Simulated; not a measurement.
# Timings for C2H5FSeSi: PBE, CCSD(T) and more

C2H5FSeSi (SMILES C=C([SeH])[SiH2]F) has 10 atoms, and is taken here as neutral and with spin multiplicity 1. A run at the CCSD(T)/def2-TZVPP level (253 basis functions) took 4.3 min, on 4 threads of an Arm Neoverse V1.

Neighbour distances include: C–Se 1.91 Å, Si–F 1.60 Å, Si–C 1.85 Å, C–C 1.33 Å. Single points, run with an electronic-structure code. Each run used 4 threads of an Arm Neoverse V1.

| Method | Basis | Energy (hartree) | Correlation energy (hartree) | HOMO–LUMO gap (eV) | Dipole (D) | Wall time | Notes |
| --- | --- | --- | --- | --- | --- | --- | --- |
| PBE-D4 | def2-TZVPP (253 functions) | −2869.52498 | – | 3.92 | 0.71 | 3.2 s | also forces |
| r²SCAN-D4 | def2-TZVPP (253 functions) | −2870.10789 | – | 4.30 | 0.64 | 6.5 s | also forces |
| B3LYP-D4 | def2-TZVPP (253 functions) | −2870.30902 | – | 5.50 | 0.70 | 6.5 s | also forces |
| PBE0-D4 | def2-TZVPP (253 functions) | −2869.63861 | – | 5.92 | – | 3.9 s |  |
| ωB97X-V | def2-TZVPP (253 functions) | −2869.90786 | – | 10.34 | – | 10 s |  |
| B2PLYP | def2-TZVPP (253 functions) | −2869.60980 | – | – | – | 7.5 s | 17 frozen orbitals |
| MP2 | def2-QZVPP (480 functions) | −2868.38080 | −1.32528 | – | – | 32 s | 17 frozen orbitals |
| CCSD(T) | def2-TZVPP (253 functions) | −2868.03210 | −1.04157 | – | – | 4.3 min | 17 frozen orbitals |

At the same numerical settings on the same kind of machine, r²SCAN-D4/def2-TZVPP took about 2.0 times as long as PBE-D4/def2-TZVPP, and B3LYP-D4/def2-TZVPP about 2.0 times. No ratio to PBE-D4/def2-TZVPP is drawn for the other higher levels, since the runs differ in settings.

The CCSD(T)/def2-TZVPP run was launched with `dft run in.yaml --threads 4 --pin off --events-out ev --progress --plain --max-ram 10444MiB`.

Each time is the wall time of a single run on a shared host, where other jobs can slow it. The program was a development build of December 2026, and later builds may differ in speed. Unless noted, its times include a search for a lower state from other starts. Results belong to these settings; their convergence is not shown here.
